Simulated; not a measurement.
# What PBE and PBE0 cost for In3N3H12

In3N3H12 has 18 atoms, and is taken here with a charge of +1 and with spin multiplicity 2. A run at the PBE0-D4/def2-TZVP level (315 basis functions) needed 25 s, on 4 threads of an Arm Neoverse V2. Every run below took under a minute.

Neighbour distances: In–N 2.25 Å, In–H 1.73 to 1.75 Å, N–H 1.03 Å. Single points, run with an electronic-structure code. Settings: def2-TZVP (315 functions); unrestricted; no search from other starts; core potential. Hardware for each run: 4 threads of an Arm Neoverse V2.

| Method | Energy (hartree) | Wall time | Notes |
| --- | --- | --- | --- |
| LDA | −739.30811 | 6.0 s | started from an earlier run |
| PBE-D4 | −741.49152 | 12 s | started from an earlier run |
| PBE0-D4 | −741.48551 | 25 s |  |

No ratio to PBE-D4 is drawn for PBE0-D4, since the runs differ in settings.

The PBE0-D4 run was launched with `dft run in.yaml --threads 4 --pin off --events-out ev --progress --plain --max-ram 4787MiB`.

Each time is the wall time of a single run on a host shared with other jobs, which makes it rough. The times of the program are those of a development build of December 2026. Results belong to these settings; their convergence is not shown here.
